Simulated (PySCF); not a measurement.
The cost of calculations on C4H7B2F2P

C4H7B2F2P (SMILES C=C(C=CBP)B(F)F) has 16 atoms, and is taken here as neutral and with spin multiplicity 1. An NMR calculation at the PBE0/6-31G level (99 basis functions) took 11 s in PySCF, on 1 thread of an Arm Neoverse V1. Every run below took under five minutes.

Neighbour distances include: B–P 1.87 Å, B–F 1.32 Å, C–C 1.35 to 1.46 Å, B–C 1.54 to 1.57 Å. NMR calculation, run with PySCF 2.14.0 (with in-house routines). Settings: 6-31G (99 functions); density fitting. PBE0 took 11 s on 1 thread of an Arm Neoverse V1. Result: mean C shielding 59.2 ppm, mean H shielding 26.82 ppm, HOMO–LUMO gap 4.51 eV.

Another geometry was used too. Neighbour distances include: B–P 1.89 Å, B–F 1.32 Å, C–C 1.35 to 1.46 Å, B–C 1.54 to 1.56 Å. TDDFT calculation with polarisability, run with PySCF 2.14.0 (with in-house routines). Settings: def2-SVPD (246 functions); density fitting; continuum solvent, acetone. CAM-B3LYP (6 singlets) took 2.3 min on 1 thread of an AMD EPYC. Result: lowest singlet excitation 3.96 eV, HOMO–LUMO gap 6.71 eV.

Times are wall-clock times, each measured once on a shared host, where other jobs can slow it. The results hold for the settings shown, and need not be converged.
